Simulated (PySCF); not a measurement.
# Timings for SiHCl2F: RPA@PBE and G₀W₀@PBE0

The system is SiHCl2F in a periodic box. A run at the G₀W₀@PBE0 level (5 atoms, 1×1×1 k mesh) took 49 s in PySCF, on 2 threads of an Intel Xeon at 2.7 GHz, building on an earlier run. Every run below took under a minute.

Cell: 5 atoms, edges of 12.000 Å, angles of 90°. Single points, run with PySCF 2.14.0. Settings: Gaussian basis pob-tzvp-rev2 (all-electron); a 1×1×1 k mesh; no spin polarisation; integrals read from an earlier run. Each run used 2 threads of an Intel Xeon at 2.7 GHz.

| Method | Gap (eV) | Correlation energy (eV/atom) | Wall time | Notes |
| --- | --- | --- | --- | --- |
| RPA@PBE | – | −4.005 | 43 s | 16 frozen bands; time includes a second solve with a finite-size correction |
| G₀W₀@PBE0 | 14.85 | – | 49 s | 16 frozen bands |

No ratio is drawn from the two times, because of a start from an earlier run. The 14.85 eV of G₀W₀@PBE0 is a quasiparticle gap; its starting point has 10.23 eV.

The G₀W₀@PBE0 run was launched with `OMP_NUM_THREADS=2 python -u run.py > log`.

Each time is the wall time of a single run on a host shared with other jobs, which makes it rough. Gaps lie between the cell's highest filled and lowest empty level on the k mesh. The results hold for the settings shown, and need not be converged.
